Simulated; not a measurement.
# Timings for C4H10OSSi: r²SCAN, CCSD(T) and more

C4H10OSSi (SMILES CC(=S)O[SiH](C)C) has 17 atoms, and is taken here as neutral and with spin multiplicity 1. A run at the CCSD(T)/def2-SVP level (156 basis functions) took 34 s, on 2 threads of an Intel Xeon Platinum 8559C (Emerald Rapids).

Neighbour distances include: C–S 1.65 Å, Si–O 1.74 Å, Si–C 1.86 Å, C–O 1.33 Å. Single points, computed with an electronic-structure code. Hardware for each run: 2 threads of an Intel Xeon Platinum 8559C (Emerald Rapids).
- MP2 (def2-TZVPP, 379 functions; 15 frozen orbitals): 15 s; energy −920.01576 hartree, correlation energy −1.21646 hartree
- CCSD(T) (def2-SVP, 156 functions; 15 frozen orbitals): 34 s; energy −919.37279 hartree, correlation energy −1.08271 hartree

No cost ratio is given, since the runs differ in settings.

Another geometry was used too. Neighbour distances include: C–S 1.63 Å, Si–O 1.65 Å, Si–C 1.89 to 1.90 Å, C–O 1.31 Å. Single point, computed with an electronic-structure code. Settings: def2-SVP (156 functions); no search from other starts. r²SCAN-D4 took 1.9 s on 2 threads of an Intel Xeon Platinum 8559C (Emerald Rapids). Result: energy −920.82677 hartree.

The CCSD(T)/def2-SVP run was launched with `dft run input.yaml --threads 2 --pin off --max-ram 5220MiB --events-out events.jsonl --progress --plain --runs-dir runs`.

Times are wall-clock times, each measured once on a host shared with other jobs, which makes it rough. The program was a development build of December 2026, and later builds may differ in speed. Unless noted, its times include a search for a lower state from other starts. Results belong to these settings; their convergence is not shown here.
